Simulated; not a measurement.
# The cost of calculations on C5H6Br2

C5H6Br2 (SMILES C=C(Br)CC(=C)Br) has 13 atoms, and is taken here as neutral and with spin multiplicity 1. A run at the r²SCAN-D4/def2-SVP level (164 basis functions) took 3.3 s, on 4 threads of an Arm Neoverse V1. Every run below took under ten seconds.

Neighbour distances: C–Br 1.92 Å, C–C 1.32 to 1.50 Å, C–H 1.08 to 1.10 Å. Single points, run with an electronic-structure code. Each one ran with 4 threads of an Arm Neoverse V1.

| Method | Basis | Energy (hartree) | Wall time | Notes |
| --- | --- | --- | --- | --- |
| r²SCAN-D4 | def2-SVP (164 functions) | −5341.51034 | 3.3 s | no search from other starts |
| HF | STO-3G (67 functions) | −5279.78038 | 0.42 s |  |

No cost ratio is given, since the runs differ in settings.

The r²SCAN-D4/def2-SVP run was launched with `dft run input.yaml --threads 4 --pin off --max-ram 7830MiB --events-out events.jsonl --progress --plain --runs-dir runs`.

Times are wall-clock times, each measured once on a host shared with other jobs, which makes it rough. The times of the program are those of a development build of December 2026. Unless noted, its times include a search for a lower state from other starts. Results belong to these settings; their convergence is not shown here.
